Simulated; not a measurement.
# Timings for CH4Cl2Sn: PBE and B3LYP

CH4Cl2Sn has 8 atoms, and is taken here as neutral and with spin multiplicity 1. A geometry optimisation at the B3LYP-D4/def2-SVP level (96 basis functions) needed 34 s, on 2 threads of an Intel Xeon Platinum 8375C (Ice Lake). Every run below took under a minute.

Neighbour distances at the start: Sn–Cl 2.41 Å, C–H 1.10 to 1.11 Å. No bond of normal length joins SnCl2 and CH4, which come within 2.94 Å. Geometry optimisation, computed with an electronic-structure code. Settings: def2-SVP (96 functions); core potential. B3LYP-D4 took 34 s on 2 threads of an Intel Xeon Platinum 8375C (Ice Lake). Result: energy −1175.12089 hartree, dipole 3.27 D.

Neighbour distances at the start: Sn–Cl 2.42 Å, C–H 1.11 Å. No bond of normal length joins SnCl2 and CH4, which come within 2.94 Å. Geometry optimisation, computed with an electronic-structure code. Settings: def2-SVP (96 functions); core potential. PBE took 12 s on 2 threads of an Arm Neoverse V2. Result: energy −1174.56055 hartree, dipole 3.11 D.

The B3LYP-D4 run was launched with `dft run input.yaml --threads 2 --pin off --max-ram 3072MiB --backend cpu --events-out ev --progress --plain --runs-dir out`.

Times are wall-clock times, each measured once on a shared host, where other jobs can slow it. The times of the program are those of a development build of December 2026. Unless noted, its times include a search for a lower state from other starts. The results hold for the settings shown, and need not be converged.
